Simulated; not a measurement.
The cost of calculations on C4H6F2O

C4H6F2O has 13 atoms, and is taken here with a charge of +1 and with spin multiplicity 2. A run at the CCSD(T)/def2-SVP level (128 basis functions) took 3.0 min, on 4 threads of an Arm Neoverse V2. Every run below took under five minutes.

Neighbour distances: C–F 1.37 to 1.38 Å, C–O 1.39 to 1.40 Å, C–C 1.51 to 1.53 Å, C–H 1.09 Å. Single point, run with an electronic-structure code. Settings: def2-SVP (128 functions); unrestricted; density fitting. CCSD(T) (7 frozen orbitals) took 3.0 min on 4 threads of an Arm Neoverse V2. Result: energy −429.11763 hartree, correlation energy −1.13639 hartree.

Another geometry was used too. Neighbour distances: C–F 1.24 to 1.33 Å, C–O 1.37 to 1.61 Å, C–C 1.15 to 1.36 Å, C–H 0.87 to 1.31 Å. No bond of normal length joins C4H5F2O and H, which come within 1.41 Å. The geometry need not be a minimum. Single point with forces, run with an electronic-structure code. Settings: cc-pVTZ (294 functions); unrestricted. RPBE-D3(BJ) took 7.5 s on 4 threads of an Arm Neoverse V2. Result: energy −430.34762 hartree.

The CCSD(T)/def2-SVP run was launched with:
    dft run in.yaml --threads 4 --pin off --events-out ev --progress --plain --max-ram 11315MiB

Each time is the wall time of a single run on a host shared with other jobs, which makes it rough. The program was a development build of December 2026, and later builds may differ in speed. Unless noted, its times include a search for a lower state from other starts. The results hold for the settings shown, and need not be converged.
